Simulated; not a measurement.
# Timings for C4H5NO2: r²SCAN and PBE0

C4H5NO2 (SMILES Nc1ccc(O)o1) has 12 atoms, and is taken here as neutral and with spin multiplicity 3, which need not be its ground state. A run at the PBE0/def2-SVPD level (186 basis functions) finished in 16 s, on 2 threads of an Intel Xeon Platinum 8488C (Sapphire Rapids). Every run below took under a minute.

Neighbour distances include: C–O 1.34 to 1.37 Å, C–N 1.39 Å, C–C 1.36 to 1.45 Å, O–H 0.97 Å. Single point, run with an electronic-structure code. Settings: def2-SVPD (186 functions); unrestricted. PBE0 took 16 s on 2 threads of an Intel Xeon Platinum 8488C (Sapphire Rapids). Result: energy −359.82919 hartree.

Another geometry was used too. Neighbour distances include: C–O 1.35 to 1.36 Å, C–N 1.39 Å, C–C 1.35 to 1.43 Å, O–H 0.96 Å. Single point, run with an electronic-structure code. Settings: def2-SVP (123 functions); unrestricted; no search from other starts. r²SCAN-D4 took 3.9 s on 2 threads of an Intel Xeon Platinum 8488C (Sapphire Rapids). Result: energy −360.00419 hartree.

The PBE0/def2-SVPD run was launched with `dft run input.yaml --threads 2 --pin off --max-ram 5220MiB --events-out events.jsonl --progress --plain --runs-dir runs`.

Each time is the wall time of a single run on a shared host, where other jobs can slow it. The times of the program are those of a development build of December 2026. Unless noted, its times include a search for a lower state from other starts. Results belong to these settings; their convergence is not shown here.
